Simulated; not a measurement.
# Si2H7OCl: results and run times by method

Si2H7OCl has 11 atoms, and is taken here as neutral and with spin multiplicity 1. A geometry optimisation at the r²SCANh/cc-pVDZ level (103 basis functions) needed 43 s, on 4 threads of an Arm Neoverse N1. Every run below took under a minute.

Neighbour distances at the start: Si–Cl 2.12 Å, Si–O 1.69 Å, Si–H 1.48 to 1.50 Å, O–H 0.97 Å. No bond of normal length joins SiH3Cl and SiH4O, which come within 2.63 Å. Geometry optimisation, computed with an electronic-structure code. Settings: cc-pVDZ (103 functions). r²SCANh took 43 s on 4 threads of an Arm Neoverse N1. Result: energy −1118.54135 hartree, dipole 0.64 D.

Neighbour distances at the start: Si–Cl 2.09 Å, Si–O 1.70 Å, Si–H 1.48 to 1.51 Å, O–H 0.99 Å. No bond of normal length joins SiH3Cl and SiH4O, which come within 1.87 Å. Geometry optimisation, run with an electronic-structure code. Settings: def2-SVP (103 functions). PBE-D4 took 31 s on 2 threads of an Arm Neoverse V1. Result: energy −1117.70395 hartree, dipole 2.00 D.

The r²SCANh/cc-pVDZ run was launched with `dft run input.yaml --threads 4 --pin off --max-ram 5120MiB --backend cpu --events-out ev --progress --plain --runs-dir out`.

Times are wall-clock times, each measured once on a host shared with other jobs, which makes it rough. The program was a development build of December 2026, and later builds may differ in speed. Unless noted, its times include a search for a lower state from other starts. The results hold for the settings shown, and need not be converged.
